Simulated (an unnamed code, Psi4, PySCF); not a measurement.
# C4H8S2 at 20 levels of theory: results, times and hardware

C4H8S2 (SMILES C1CSCSC1) has 14 atoms, and is taken here as neutral and with spin multiplicity 1. A run at the CCSD(T)/def2-TZVPP level (320 basis functions) needed 6.5 s in the unnamed code, on one NVIDIA H100 GPU and 2 threads of an AMD EPYC 7R13 (Zen 3).

Neighbour distances: C–S 1.80 to 1.81 Å, C–C 1.53 Å, C–H 1.09 Å. Single points, run with the unnamed code. Each run used one NVIDIA H100 GPU and 2 threads of an AMD EPYC 7R13 (Zen 3).

| Method | Basis | Energy (hartree) | Correlation energy (hartree) | HOMO–LUMO gap (eV) | Dipole (D) | Wall time | Notes |
| --- | --- | --- | --- | --- | --- | --- | --- |
| BLYP-D4 | def2-TZVPP (320 functions) | −953.63541 | – | 4.21 | – | 3.4 s |  |
| revPBE-D4 | def2-TZVPP (320 functions) | −953.55657 | – | 4.27 | – | 2.9 s |  |
| B97M-V | def2-TZVPP (320 functions) | −953.50698 | – | 4.80 | – | 5.5 s |  |
| r²SCAN-D4 | def2-TZVPP (320 functions) | −953.55670 | – | 4.69 | 1.18 | 3.4 s | also forces |
| HSE06-D4 | def2-TZVPP (320 functions) | −953.22492 | – | 5.62 | – | 2.9 s |  |
| PBE0-D4 | def2-TZVPP (320 functions) | −953.25025 | – | 6.41 | – | 3.3 s |  |
| r²SCAN0-D4 | def2-TZVPP (320 functions) | −953.53701 | – | 6.69 | – | 2.8 s |  |
| PBE-QIDH | def2-TZVPP (320 functions) | −953.04646 | – | – | – | 3.7 s | 14 frozen orbitals |
| MP2 | def2-QZVPP (608 functions) | −952.40362 | −1.11358 | – | – | 11 s | 14 frozen orbitals |
| RPA@PBE | def2-TZVPP (320 functions) | −952.91982 | −1.72625 | – | – | 4.5 s | 14 frozen orbitals |
| CCSD(T) | def2-TZVPP (320 functions) | −952.41141 | −1.15098 | – | – | 6.5 s | 14 frozen orbitals |

No ratio to BLYP-D4/def2-TZVPP is drawn for the higher levels, because of different settings or a GPU on a shared host. A busy host probably lengthened the runs of BLYP-D4/def2-TZVPP and PBE0-D4/def2-TZVPP.

Another geometry was used too. Neighbour distances: C–S 1.80 Å, C–C 1.52 Å, C–H 1.09 to 1.10 Å. Single points, run with Psi4 1.11.

| Method | Basis | Energy (hartree) | Correlation energy (hartree) | HOMO–LUMO gap (eV) | Dipole (D) | Hardware | Notes |
| --- | --- | --- | --- | --- | --- | --- | --- |
| PBE | 6-31G* (108 functions) | −953.01666 | – | 4.71 | 2.31 | 1 thread, Intel Xeon Platinum 8259CL (Cascade Lake) |  |
| r²SCAN | 6-31G* (108 functions) | −953.42856 | – | 5.18 | 2.38 | 1 thread, AMD EPYC 9B45 (Zen 5) |  |
| HF | 6-31G* (108 functions) | −951.14542 | – | 13.54 | 2.39 | 1 thread, AMD EPYC 9B45 (Zen 5) |  |
| B3LYP | 6-31G* (114 functions) | −953.61965 | – | 6.46 | 2.27 | 1 thread, Intel Xeon Platinum 8581C (Emerald Rapids) | Cartesian functions |
| DSD-PBEP86 | 6-31G* (108 functions) | −952.54523 | – | – | – | 1 thread, Intel Xeon Platinum 8259CL (Cascade Lake) | 14 frozen orbitals; density fitting for correlation |
| MP2 | 6-31G* (108 functions) | −951.90668 | −0.76126 | – | – | 1 thread, AMD EPYC 9B45 (Zen 5) | 14 frozen orbitals |

No ratio to PBE is drawn for the higher levels, since the runs differ in hardware or settings.

The geometry is the same as just above. Single points with forces, computed with the unnamed code. Each one ran with 4 threads of an Arm Neoverse V1.

| Method | Basis | Energy (hartree) | Correlation energy (hartree) | HOMO–LUMO gap (eV) | Dipole (D) | Wall time | Notes |
| --- | --- | --- | --- | --- | --- | --- | --- |
| PBE | STO-3G (46 functions) | −942.36432 | – | 6.53 | 1.19 | 2.4 s |  |
| CCSDT(Q) | STO-6G (46 functions) | −948.50184 | −0.33913 | – | – | 2.5 min | 14 frozen orbitals; density fitting |

No cost ratio is given, since the runs differ in settings.

Another geometry was used too. Neighbour distances: C–S 1.81 to 1.82 Å, C–C 1.53 Å, C–H 1.09 to 1.10 Å. Single points, computed with PySCF 2.14.0. Settings: density fitting. Each run used 4 threads of an AMD EPYC 9R45 (Zen 5).

| Method | Basis | Energy (hartree) | Correlation energy (hartree) | HOMO–LUMO gap (eV) | Dipole (D) | Notes |
| --- | --- | --- | --- | --- | --- | --- |
| PBE-D4 | def2-TZVPP (320 functions) | −953.16736 | – | 4.47 | 2.10 |  |
| r²SCAN-D4 | def2-TZVPP (320 functions) | −953.56359 | – | 4.95 | 2.23 |  |
| ωB97M-V | def2-TZVPP (320 functions) | −953.58612 | – | 10.74 | 2.12 |  |
| B2PLYP | def2-TZVPP (320 functions) | −953.30474 | – | – | – | 14 frozen orbitals |
| MP2 | cc-pVTZ (300 functions) | −952.31108 | −1.03709 | – | – | 14 frozen orbitals |

The CCSD(T)/def2-TZVPP run was launched with `dft run in.yaml --threads 2 --pin off --events-out ev --progress --plain --max-ram 22528MiB --backend cuda --devices 0, --max-vram 18GiB`.

Each time is the wall time of a single run on a host shared with other jobs, which makes it rough. Other jobs may have used the GPU too. The times of the unnamed code are those of a development build of December 2026. Unless noted, its times include a search for a lower state from other starts. Results belong to these settings; their convergence is not shown here.
